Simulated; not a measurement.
# The cost of calculations on SiNH3Cl

SiNH3Cl (SMILES N[SiH-]Cl) has 6 atoms, and is taken here with a charge of −1 and with spin multiplicity 1. A run at the CCSD(T)/def2-SVPD level (95 basis functions) finished in 6.9 s, on 1 thread of an Arm Neoverse V1. Every run below took under ten seconds.

Neighbour distances: Si–Cl 2.35 Å, Si–N 1.80 Å, Si–H 1.54 Å, N–H 1.01 to 1.02 Å. Single points, run with an electronic-structure code. Each run used 1 thread of an Arm Neoverse V1.

| Method | Basis | Energy (hartree) | Correlation energy (hartree) | HOMO–LUMO gap (eV) | Wall time | Notes |
| --- | --- | --- | --- | --- | --- | --- |
| PBE0 | def2-TZVPD (153 functions) | −806.04702 | – | 4.52 | 5.4 s | also forces |
| MP2 | def2-TZVPPD (187 functions) | −805.28646 | −0.54396 | – | 5.1 s | 11 frozen orbitals |
| CCSD(T) | def2-SVPD (95 functions) | −804.92459 | −0.49549 | – | 6.9 s | 11 frozen orbitals |

No ratio to PBE0/def2-TZVPD is drawn for MP2/def2-TZVPPD or CCSD(T)/def2-SVPD, since the runs differ in settings.

Another geometry was used too. Neighbour distances: Si–Cl 2.48 Å, Si–N 1.76 Å, Si–H 1.50 Å, N–H 1.01 to 1.02 Å. Single point, computed with an electronic-structure code. Settings: def2-SVPD (95 functions); no search from other starts. r²SCAN-D4 took 2.5 s on 1 thread of an Arm Neoverse V1. Result: energy −805.98429 hartree.

The CCSD(T)/def2-SVPD run was launched with `dft run input.yaml --threads 1 --pin off --max-ram 2610MiB --events-out events.jsonl --progress --plain --runs-dir runs`.

Each time is the wall time of a single run on a host shared with other jobs, which makes it rough. The times of the program are those of a development build of December 2026. Unless noted, its times include a search for a lower state from other starts. The results hold for the settings shown, and need not be converged.
